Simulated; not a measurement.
# Timings for Ga5H5: PBE, MP2 and more

Ga5H5 has 10 atoms, and is taken here as neutral and with spin multiplicity 1. A run at the MP2/def2-TZVP level (270 basis functions) needed 17 s, on 4 threads of an Arm Neoverse V1, building on an earlier run. Every run below took under a minute.

Neighbour distances: Ga–Ga 2.46 to 2.82 Å, Ga–H 1.58 to 1.84 Å. Single points, computed with an electronic-structure code. Settings: def2-TZVP (270 functions); no search from other starts; started from an earlier run. Each one ran with 4 threads of an Arm Neoverse V1.

| Method | Energy (hartree) | Correlation energy (hartree) | HOMO–LUMO gap (eV) | Dipole (D) | Wall time | Notes |
| --- | --- | --- | --- | --- | --- | --- |
| PBE-D4 | −9625.83303 | – | 1.39 | 0.98 | 7.0 s | also forces |
| B97M-V | −9625.42914 | – | 1.50 | – | 23 s |  |
| r²SCAN-D4 | −9627.21978 | – | 1.56 | – | 13 s |  |
| PBE0-D4 | −9626.01271 | – | 2.58 | – | 18 s |  |
| PBE-QIDH | −9624.28760 | – | – | – | 21 s | 45 frozen orbitals |
| MP2 | −9620.23235 | −1.14922 | – | – | 17 s | 45 frozen orbitals |

No ratio to PBE-D4 is drawn for the higher levels, since the runs differ in settings.

The MP2 run was launched with `dft run in.yaml --threads 4 --pin off --events-out ev --progress --plain --max-ram 4787MiB`.

Each time is the wall time of a single run on a host shared with other jobs, which makes it rough. The program was a development build of December 2026, and later builds may differ in speed. Results belong to these settings; their convergence is not shown here.
